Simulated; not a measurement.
Timings for GaSnSiH2: HF and r²SCAN

GaSnSiH2 has 5 atoms, and is taken here with a charge of −1 and with spin multiplicity 1. A run at the r²SCAN-D4/def2-SVPD level (110 basis functions) needed 1.4 s, on 2 threads of an Intel Xeon Platinum 8488C (Sapphire Rapids).

Neighbour distances: Sn–Si 2.31 Å, Ga–Si 2.84 Å, Si–H 1.47 Å. No bond of normal length joins GaSnSiH and H, which come within 2.17 Å. Single points, run with an electronic-structure code. Hardware for each run: 2 threads of an Intel Xeon Platinum 8488C (Sapphire Rapids).

Method     Basis                      Energy (hartree)  HOMO–LUMO gap (eV)  Wall time  Notes
r²SCAN-D4  def2-SVPD (110 functions)  −2429.54297       1.88                1.4 s      no search from other starts; core potential
HF         STO-3G (56 functions)      −8150.57139       –                   2.8 s

No ratio is drawn from the two times, since the runs differ in settings.

The r²SCAN-D4/def2-SVPD run was launched with:
    dft run input.yaml --threads 2 --pin off --max-ram 4350MiB --events-out events.jsonl --progress --plain --runs-dir runs

Times are wall-clock times, each measured once on a host shared with other jobs, which makes it rough. The times of the program are those of a development build of December 2026. Unless noted, its times include a search for a lower state from other starts. The results hold for the settings shown, and need not be converged.
